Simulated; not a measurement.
# The cost of calculations on ZrTi3N4

The system is a crystal of composition ZrTi3N4. A run at the r²SCAN level (8 atoms, 10×10×10 k mesh) took 35 s, on 4 threads of an Arm Neoverse V1. Every run below took under a minute.

Cell: 8 atoms, space group Pm-3m, edges of 4.356 Å, angles of 90°, 10.33 Å³ per atom. Single points with forces and stress, run with an electronic-structure code. Settings: no spin polarisation. Each run used 4 threads of an Arm Neoverse V1.
- PBE (plane waves to 420 eV with PAW; 6×6×6 mesh): 1.2 s; no gap, pressure 0.3 GPa
- r²SCAN (plane waves to 500 eV with PAW; 10×10×10 mesh; also bands on a path, DOS, Bader charges, populations and fields on a grid): 35 s; no gap, pressure −2.4 GPa

No ratio is drawn from the two times, since the runs differ in settings.

The r²SCAN run was launched with `dft run input.yaml --threads 4 --pin off --max-ram 8192MiB --backend cpu --events-out ev --progress --plain --runs-dir out`.

Each time is the wall time of a single run on a shared host, where other jobs can slow it. The times of the program are those of a development build of December 2026. The results hold for the settings shown, and need not be converged.
